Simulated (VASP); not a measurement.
# The cost of calculations on Si24C26

The system is a slab of composition Si24C26. A run at the HSE06 level (50 atoms, 1×1×1 k mesh) finished in 19 min in VASP, on one NVIDIA H100 GPU and 4 MPI ranks on an AMD EPYC 7R13 (Zen 3).

Cell: 50 atoms, edges of 15.427, 15.427 and 15.000 Å, angles of 90°, 90° and 120°. Single points with forces and stress, computed with VASP 6.6.1. Settings: plane waves to 520 eV with PAW (C, Si); a 1×1×1 k mesh; no spin polarisation.
- PBEsol (also fields on a grid): 26 min with 1 MPI rank on a virtual AMD Turin; gap 2.25 eV, largest force 0.026 eV/Å
- HSE06 (PRECFOCK = Fast): 19 min on one NVIDIA H100 GPU and 4 MPI ranks on an AMD EPYC 7R13 (Zen 3); gap 3.02 eV, largest force 0.197 eV/Å

No cost ratio is given, since the runs differ in hardware and settings. The gap is 0.77 eV wider with HSE06 than with PBEsol. The time of HSE06 includes a first step with PBE, which took 3.1 min. A busy host probably lengthened the runs of PBEsol and HSE06.

Each step of the HSE06 run was launched with `mpirun -np 4 vasp_gam > vasp.out`.

Each time is the wall time of a single run on a shared host, where other jobs can slow it. Other jobs may have used the GPU too. Gaps lie between the cell's highest filled and lowest empty level on the k mesh. The results hold for the settings shown, and need not be converged.
